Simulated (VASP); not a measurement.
# PtZn2O3: results and run times by method

The system is a crystal of composition PtZn2O3. A run at the r²SCAN level (6 atoms, 10×10×4 k mesh) took 14 min in VASP, with 1 MPI rank on an AMD EPYC (Zen 5).

Cell: 6 atoms, space group P-4m2, edges of 2.948, 2.948 and 8.801 Å, angles of 90°, 12.75 Å³ per atom. Single points with forces and stress, run with VASP 6.6.1. Settings: a 10×10×4 k mesh; no spin polarisation.

| Method | Basis | Gap (eV) | Pressure (GPa) | Largest force (eV/Å) | Wall time | Hardware | Notes |
| --- | --- | --- | --- | --- | --- | --- | --- |
| PBE | PAW (O, Pt, Zn), 600 eV | none | 0.5 | 0.033 | 1.9 min | 1 MPI rank, Intel Xeon |  |
| r²SCAN | PAW (O, Pt, Zn), 660 eV | none | −5.2 | 0.093 | 14 min | 1 MPI rank, AMD EPYC (Zen 5) | also fields on a grid |

No ratio is drawn from the two times, since the runs differ in hardware and settings. The time of r²SCAN includes a first step with PBE, which took 3.8 min.

Each step of the r²SCAN run was launched with `mpirun -np 1 vasp_std > vasp.out`.

Each time is the wall time of a single run on a shared host, where other jobs can slow it. Results belong to these settings; their convergence is not shown here.
